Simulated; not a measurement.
# CH5BrO2Si: results and run times by method

CH5BrO2Si (SMILES O[SiH](O)CBr) has 10 atoms, and is taken here as neutral and with spin multiplicity 1. A run at the CCSD(T)/def2-TZVPP level (253 basis functions) finished in 5.1 min, on 4 threads of an Arm Neoverse V1. Every run below took under ten minutes.

Neighbour distances include: C–Br 1.95 Å, Si–O 1.63 to 1.64 Å, Si–C 1.88 Å, Si–H 1.48 Å. Single points, run with an electronic-structure code. Each run used 4 threads of an Arm Neoverse V1.

| Method | Basis | Energy (hartree) | Correlation energy (hartree) | HOMO–LUMO gap (eV) | Dipole (D) | Wall time | Notes |
| --- | --- | --- | --- | --- | --- | --- | --- |
| LDA | def2-TZVPP (253 functions) | −3049.24609 | – | 5.02 | – | 1.6 s |  |
| BLYP-D4 | def2-TZVPP (253 functions) | −3055.41011 | – | 5.10 | – | 2.6 s |  |
| B97M-V | def2-TZVPP (253 functions) | −3054.83754 | – | 5.82 | – | 12 s |  |
| r²SCAN-D4 | def2-TZVPP (253 functions) | −3055.28514 | – | 5.69 | 1.54 | 6.0 s | also forces |
| HSE06-D4 | def2-TZVPP (253 functions) | −3054.78602 | – | 6.65 | – | 4.6 s |  |
| PBE0-D4 | def2-TZVPP (253 functions) | −3054.79764 | – | 7.43 | – | 4.2 s |  |
| r²SCANh-D4 | def2-TZVPP (253 functions) | −3055.27266 | – | 6.54 | – | 7.0 s |  |
| B2PLYP | def2-TZVPP (253 functions) | −3054.78620 | – | – | – | 7.5 s | 17 frozen orbitals |
| MP2 | def2-QZVPP (480 functions) | −3053.56690 | −1.42860 | – | – | 30 s | 17 frozen orbitals |
| RPA@PBE | def2-TZVPP (253 functions) | −3053.64342 | −1.63761 | – | – | 6.5 s | 17 frozen orbitals |
| CCSD(T) | def2-TZVPP (253 functions) | −3053.18725 | −1.11704 | – | – | 5.1 min | 17 frozen orbitals |

At the same numerical settings on the same kind of machine, B2PLYP/def2-TZVPP took about 4.8 times as long as LDA/def2-TZVPP, RPA@PBE/def2-TZVPP about 4.2 times and CCSD(T)/def2-TZVPP about 200 times. No ratio to LDA/def2-TZVPP is drawn for r²SCAN-D4/def2-TZVPP or MP2/def2-QZVPP, since the runs differ in settings.

The CCSD(T)/def2-TZVPP run was launched with `dft run in.yaml --threads 4 --pin off --events-out ev --progress --plain --max-ram 10444MiB`.

Each time is the wall time of a single run on a shared host, where other jobs can slow it. The times of the program are those of a development build of December 2026. Unless noted, its times include a search for a lower state from other starts. The results hold for the settings shown, and need not be converged.
